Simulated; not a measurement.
How long does r²SCAN take for MoMnN2?

The system is a crystal of composition MoMnN2. A relaxation of cell and atoms at the r²SCAN level (8 atoms, 18×18×4 k mesh) took 25 min, on 1 thread of an AMD EPYC 7R43 (Zen 3).

Starting cell: 8 atoms, space group P6_3/mmc, edges of 2.846, 2.846 and 10.688 Å, angles of 90°, 90° and 120°, 9.37 Å³ per atom. Relaxations of cell and atoms, run with an electronic-structure code. Further output: populations. Settings: an 18×18×4 k mesh; spin-polarised.

Method  Basis        Relaxed volume (Å³/atom)  Gap (eV)  Wall time  Hardware
PBE     PAW, 420 eV  9.42                      none      14 min     1 thread, Intel Xeon at 2.5 GHz (Skylake/Cascade Lake)
r²SCAN  PAW, 500 eV  10.20                     none      25 min     1 thread, AMD EPYC 7R43 (Zen 3)

No cost ratio is given, since the runs differ in hardware and settings.

The r²SCAN run was launched with:
    dft run input.yaml --threads 1 --pin off --max-ram 2560MiB --backend cpu --events-out ev --progress --plain --runs-dir out

Each time is the wall time of a single run on a shared host, where other jobs can slow it. The program was a development build of December 2026, and later builds may differ in speed. With spin, its times can include a search for a lower state. Some runs may not have reached the lowest state. Results belong to these settings; their convergence is not shown here.
